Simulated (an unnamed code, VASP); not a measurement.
# ZrPdSe3: results and run times by method

The system is a crystal of composition ZrPdSe3. A relaxation of cell and atoms at the r²SCAN+rVV10 level (5 atoms, 6×6×6 k mesh) needed 27 s in the unnamed code, on 2 threads of an AMD EPYC 7R13 (Zen 3).

Starting cell: 5 atoms, space group Pm-3m, edges of 4.781 Å, angles of 90°, 21.85 Å³ per atom. Relaxation of cell and atoms, run with the unnamed code. Further output: fields on a grid. Settings: plane waves to 500 eV with PAW; a 6×6×6 k mesh; no spin polarisation. r²SCAN+rVV10 took 27 s on 2 threads of an AMD EPYC 7R13 (Zen 3). Result: relaxed volume 22.34 Å³/atom, no gap.

The cell is the same as at the start above. Single point, run with VASP 6.6.1. Settings: plane waves to 500 eV with PAW (Pd, Se, Zr_sv); a 4×4×4 k mesh; no spin polarisation; PBEsol. Result: no gap, pressure 0.2 GPa.

The r²SCAN+rVV10 run was launched with `dft run input.yaml --threads 2 --pin off --max-ram 20275MiB --backend cpu --events-out ev --progress --plain --runs-dir out`.

Times are wall-clock times, each measured once on a shared host, where other jobs can slow it. The times of the unnamed code are those of a development build of December 2026. Results belong to these settings; their convergence is not shown here.
